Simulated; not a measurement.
# The cost of calculations on C2H8FGaSn

C2H8FGaSn (SMILES C[CH]([GaH2])[SnH2][F]) has 13 atoms, and is taken here as neutral and with spin multiplicity 1. A run at the CCSD(T)/def2-SVP level (140 basis functions) needed 20 s, on 4 threads of an Intel Xeon Platinum 8375C (Ice Lake).

Neighbour distances include: Sn–F 1.93 Å, Sn–C 2.14 Å, Ga–C 1.97 Å, C–C 1.53 Å. Single points, run with an electronic-structure code. Settings: core potential. Each run used 4 threads of an Intel Xeon Platinum 8375C (Ice Lake).

| Method | Basis | Energy (hartree) | Correlation energy (hartree) | HOMO–LUMO gap (eV) | Dipole (D) | Wall time | Notes |
| --- | --- | --- | --- | --- | --- | --- | --- |
| BLYP-D4 | def2-TZVPP (303 functions) | −2320.06649 | – | 3.76 | – | 2.9 s |  |
| revPBE-D4 | def2-TZVPP (303 functions) | −2319.96561 | – | 3.90 | – | 2.8 s |  |
| B97M-V | def2-TZVPP (303 functions) | −2319.70002 | – | 4.15 | – | 12 s |  |
| r²SCAN-D4 | def2-TZVPP (303 functions) | −2320.07405 | – | 4.30 | 2.29 | 6.0 s | also forces |
| HSE06-D4 | def2-TZVPP (303 functions) | −2319.64365 | – | 4.98 | – | 5.5 s |  |
| PBE0-D4 | def2-TZVPP (303 functions) | −2319.65619 | – | 5.74 | – | 5.5 s |  |
| ωB97X-V | def2-TZVPP (303 functions) | −2319.84591 | – | 9.86 | – | 11 s |  |
| B2PLYP | def2-TZVPP (303 functions) | −2319.38420 | – | – | – | 8.5 s | 16 frozen orbitals |
| MP2 | def2-TZVPP (303 functions) | −2317.67071 | −1.17294 | – | – | 6.5 s | 16 frozen orbitals |
| RPA@PBE | def2-TZVPP (303 functions) | −2318.24533 | −1.83575 | – | – | 8.5 s | 16 frozen orbitals |
| CCSD(T) | def2-SVP (140 functions) | −2316.89924 | −0.87759 | – | – | 20 s | 16 frozen orbitals |

On like hardware and at like settings, B2PLYP/def2-TZVPP took about 2.9 times as long as BLYP-D4/def2-TZVPP, MP2/def2-TZVPP about 2.2 times and RPA@PBE/def2-TZVPP about 2.9 times. No ratio to BLYP-D4/def2-TZVPP is drawn for r²SCAN-D4/def2-TZVPP or CCSD(T)/def2-SVP, since the runs differ in settings.

The CCSD(T)/def2-SVP run was launched with `dft run in.yaml --threads 4 --pin off --events-out ev --progress --plain --max-ram 10444MiB`.

Each time is the wall time of a single run on a shared host, where other jobs can slow it. The times of the program are those of a development build of December 2026. Unless noted, its times include a search for a lower state from other starts. The results hold for the settings shown, and need not be converged.
